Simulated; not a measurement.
# CH6AlFSi at 2 levels of theory: results, times and hardware

CH6AlFSi has 10 atoms, and is taken here with a charge of +1 and with spin multiplicity 2. A run at the PBE0/def2-TZVPD level (217 basis functions) needed 16 s, on 2 threads of an Arm Neoverse V1. Every run below took under a minute.

Neighbour distances include: Al–F 1.67 Å, Si–C 1.89 Å, Al–C 1.94 Å, Si–H 1.49 Å. Single point, computed with an electronic-structure code. Settings: def2-TZVPD (217 functions); unrestricted. PBE0 took 16 s on 2 threads of an Arm Neoverse V1. Result: energy −672.86751 hartree.

Another geometry was used too. Neighbour distances include: Al–F 1.85 Å, Si–C 2.09 Å, Al–C 2.17 Å, Si–H 1.67 Å. The geometry need not be a minimum. Single point, run with an electronic-structure code. Settings: STO-3G (34 functions); unrestricted. CCSD(T) (12 frozen orbitals) took 9.0 s on 2 threads of an Arm Neoverse V1. Result: energy −663.44099 hartree, correlation energy −0.23760 hartree.

The T1 diagnostic reaches 0.051, so coupled cluster is less dependable here than usual.

The PBE0/def2-TZVPD run was launched with `dft run input.yaml --threads 2 --pin off --max-ram 4350MiB --events-out events.jsonl --progress --plain --runs-dir runs`.

Each time is the wall time of a single run on a shared host, where other jobs can slow it. The times of the program are those of a development build of December 2026. Unless noted, its times include a search for a lower state from other starts. Results belong to these settings; their convergence is not shown here.
